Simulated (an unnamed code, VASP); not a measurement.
# How long does HSE06 take for InAl3As4?

The system is a crystal of composition InAl3As4. A run at the HSE06 level (8 atoms, 4×4×4 k mesh) finished in 2.9 min in the unnamed code, on 4 threads of an Arm Neoverse V2.

Cell: 8 atoms, space group I-42m, edges of 7.073 Å, angles of 131.8°, 131.8° and 70.6°, 24.11 Å³ per atom. Single points with forces, stress and bands on a path, computed with the unnamed code. Settings: no spin polarisation. Each run used 4 threads of an Arm Neoverse V2.

| Method | Basis | k mesh | Gap (eV) | Pressure (GPa) | Largest force (eV/Å) | Wall time |
| --- | --- | --- | --- | --- | --- | --- |
| PBE | PAW, 420 eV | 6×6×6 | 1.35 | 1.9 | 0.043 | 14 s |
| r²SCAN | PAW, 500 eV | 6×6×6 | 1.88 | 0.0 | 0.001 | 14 s |
| HSE06 | PAW, 420 eV | 4×4×4 | 2.16 | 0.1 | 0.031 | 2.9 min |
| PBE0 | PAW, 420 eV | 4×4×4 | 2.78 | 0.0 | 0.040 | 2.9 min |

No ratio to PBE is drawn for r²SCAN, HSE06 or PBE0, since the runs differ in settings.

The cell is the same as above. Single points with forces and stress, run with VASP 6.6.1. Settings: no spin polarisation.

| Method | Basis | k mesh | Gap (eV) | Pressure (GPa) | Largest force (eV/Å) | Hardware | Notes |
| --- | --- | --- | --- | --- | --- | --- | --- |
| PBE | PAW (Al, As, In_d), 500 eV | 6×6×6 | 1.35 | 2.1 | 0.040 | 1 MPI rank, AMD EPYC (Zen 5) |  |
| r²SCAN | PAW (Al, As, In_d), 550 eV | 6×6×6 | 1.87 | 0.0 | 0.010 | 1 MPI rank, AMD EPYC (Zen 5) | also fields on a grid |
| PBE0 | PAW (Al, As, In_d), 400 eV | 4×4×4 | 2.79 | −0.3 | 0.037 | 1 MPI rank, Intel Xeon | also fields on a grid |

Starting cell: 8 atoms, space group I-42m, edges of 7.141 Å, angles of 131.8°, 131.8° and 70.6°, 24.81 Å³ per atom. Relaxation of cell and atoms, computed with the unnamed code. Settings: plane waves to 500 eV with PAW; a 6×6×6 k mesh; no spin polarisation. r²SCAN took 46 s on 4 threads of an Arm Neoverse V2. Result: relaxed volume 24.11 Å³/atom, gap 1.88 eV.

The HSE06 run was launched with `dft run input.yaml --threads 4 --pin off --max-ram 6451MiB --backend cpu --events-out ev --progress --plain --runs-dir out`.

Times are wall-clock times, each measured once on a shared host, where other jobs can slow it. The times of the unnamed code are those of a development build of December 2026. Gaps are read on the k mesh, which can miss the band edges. Results belong to these settings; their convergence is not shown here.
